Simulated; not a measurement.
# Timings for C8H18F2N4Zr: PBE, B2GP-PLYP and more

C8H18F2N4Zr has 33 atoms, and is taken here with a charge of −1 and with spin multiplicity 2. A run at the B2GP-PLYP/def2-mTZVPP level (419 basis functions) needed 12 s, on one NVIDIA H100 GPU and 2 threads of an AMD EPYC 7R13 (Zen 3).

Neighbour distances include: Zr–F 1.94 to 1.95 Å, Zr–N 2.22 to 2.29 Å, Zr–C 2.71 Å, C–N 1.33 to 1.44 Å. Single points, computed with an electronic-structure code. Settings: unrestricted; no search from other starts; density fitting; core potential. Each run used one NVIDIA H100 GPU and 2 threads of an AMD EPYC 7R13 (Zen 3).

| Method | Basis | Energy (hartree) | Wall time | Notes |
| --- | --- | --- | --- | --- |
| PBE-D4 | def2-TZVP (582 functions) | −781.17140 | 6.0 s | started from an earlier run |
| B97M-V | def2-TZVP (582 functions) | −781.91048 | 10 s | started from an earlier run |
| PBE0-D4 | def2-TZVP (582 functions) | −781.17789 | 6.0 s |  |
| B2GP-PLYP | def2-mTZVPP (419 functions) | −780.97055 | 12 s | 14 frozen orbitals |

No ratio to PBE-D4/def2-TZVP is drawn for B97M-V/def2-TZVP, PBE0-D4/def2-TZVP or B2GP-PLYP/def2-mTZVPP, because of different settings or a start from an earlier run. The highest filled level lies above zero in at least one run, where the extra charge is then held only by the finite basis.

The B2GP-PLYP/def2-mTZVPP run was launched with `dft run in.yaml --threads 2 --pin off --events-out ev --progress --plain --max-ram 22528MiB --backend cuda --devices 0, --max-vram 18GiB`.

Times are wall-clock times, each measured once on a host shared with other jobs, which makes it rough. Other jobs may have used the GPU too. The times of the program are those of a development build of December 2026. The results hold for the settings shown, and need not be converged.
